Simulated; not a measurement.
Mg2Al2Se5: results and run times by method

The system is a crystal of composition Mg2Al2Se5. A relaxation of cell and atoms at the r²SCAN+rVV10 level (9 atoms, 6×6×2 k mesh) finished in 87 s, on 4 threads of an Intel Xeon Platinum 8488C (Sapphire Rapids).

Starting cell: 9 atoms, space group P4/mmm, edges of 4.650, 4.650 and 9.908 Å, angles of 90°, 23.80 Å³ per atom. Relaxation of cell and atoms, computed with an electronic-structure code. Further output: fields on a grid. Settings: plane waves to 500 eV with PAW; a 6×6×2 k mesh; no spin polarisation. r²SCAN+rVV10 took 87 s on 4 threads of an Intel Xeon Platinum 8488C (Sapphire Rapids). Result: relaxed volume 23.86 Å³/atom, no gap.

Starting cell: 9 atoms, space group P4/mmm, edges of 4.573, 4.573 and 10.224 Å, angles of 90°, 23.75 Å³ per atom. Relaxation of cell and atoms, run with an electronic-structure code. Further output: fields on a grid. Settings: plane waves to 420 eV with PAW; a 6×6×2 k mesh; no spin polarisation. PBEsol took 39 s on 4 threads of an Intel Xeon Platinum 8488C (Sapphire Rapids). Result: relaxed volume 23.80 Å³/atom, no gap.

The r²SCAN+rVV10 run was launched with:
    dft run input.yaml --threads 4 --pin off --max-ram 4608MiB --backend cpu --events-out ev --progress --plain --runs-dir out

Times are wall-clock times, each measured once on a shared host, where other jobs can slow it. The program was a development build of December 2026, and later builds may differ in speed. The results hold for the settings shown, and need not be converged.
